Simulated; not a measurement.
# Timings for C6H24NiO6: SVWN5 and B97

C6H24NiO6 has 37 atoms, and is taken here with a charge of +3 and with spin multiplicity 2. A run at the B97/6-31G level (183 basis functions) needed 11 s, on one NVIDIA H100 GPU and 2 threads of an AMD EPYC 7R13 (Zen 3).

Neighbour distances: Ni–O 2.07 to 2.10 Å, C–O 1.45 Å, O–H 0.98 Å, C–H 1.10 to 1.11 Å. Single point with forces, run with an electronic-structure code. Settings: 6-31G (183 functions); restricted open-shell; no search from other starts. B97 took 11 s on one NVIDIA H100 GPU and 2 threads of an AMD EPYC 7R13 (Zen 3). Result: energy −2200.87961 hartree.

Another geometry was used too. Neighbour distances: Ni–O 2.18 to 2.20 Å, C–O 1.52 Å, O–H 1.03 Å, C–H 1.16 to 1.17 Å. The geometry need not be a minimum. Single point with forces, computed with an electronic-structure code. Settings: 6-31G* (250 functions); unrestricted; no search from other starts; scalar-relativistic. SVWN5 took 13 s on one NVIDIA H100 GPU and 2 threads of an AMD EPYC 7R13 (Zen 3). Result: energy −2203.47717 hartree.

⟨S²⟩ of the unrestricted determinant reaches 1.30, against 0.75 for a pure spin state.

The B97/6-31G run was launched with `dft run in.yaml --threads 2 --pin off --events-out ev --progress --plain --max-ram 31744MiB --backend cuda --devices 0, --max-vram 18GiB`.

Each time is the wall time of a single run on a shared host, where other jobs can slow it. Other jobs may have used the GPU too. The program was a development build of December 2026, and later builds may differ in speed. Results belong to these settings; their convergence is not shown here.
